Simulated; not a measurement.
What PBEsol and HSE06 cost for Cd6Si6P11F

The system is a supercell of composition Cd6Si6P11F with a charge of +2 per cell. A run at the HSE06 level (24 atoms, 1×1×1 shifted k mesh) took 5.8 s, on one NVIDIA H100 GPU and 4 threads of an AMD EPYC 7R13 (Zen 3).

Cell: 24 atoms, edges of 6.595, 6.595 and 19.786 Å, angles of 129.3°, 129.3° and 74.5°, 20.91 Å³ per atom. Single point with forces, populations and analysis of states, run with an electronic-structure code. Settings: plane waves to 420 eV with PAW; a 1×1×1 shifted k mesh; no spin polarisation; symmetry off. HSE06 took 5.8 s on one NVIDIA H100 GPU and 4 threads of an AMD EPYC 7R13 (Zen 3). Result: gap 2.36 eV, largest force 0.299 eV/Å.

At one k point in this cell, the results of HSE06 may be off.

Starting cell: 24 atoms, edges of 6.595, 6.595 and 19.786 Å, angles of 129.3°, 129.3° and 74.5°, 20.91 Å³ per atom. Its atoms' positions may differ from those above. Relaxation of the atoms, computed with an electronic-structure code. Further output: populations. Settings: plane waves to 420 eV with PAW; a 1×1×1 shifted k mesh; no spin polarisation; symmetry off. PBEsol took 4.5 s on one NVIDIA H100 GPU and 4 threads of an AMD EPYC 7R13 (Zen 3). Result: gap 1.56 eV.

The HSE06 run was launched with:
    dft run in.yaml --threads 4 --pin off --max-ram 42750MiB --runs-dir r --events-out ev --progress --plain --backend cuda --devices 0, --max-vram 37GiB

Each time is the wall time of a single run on a shared host, where other jobs can slow it. Other jobs may have used the GPU too. The times of the program are those of a development build of December 2026. Gaps lie between the cell's highest filled and lowest empty level on the k mesh. The 1×1×1 mesh is coarse, and a denser one would cost more. Results belong to these settings; their convergence is not shown here.
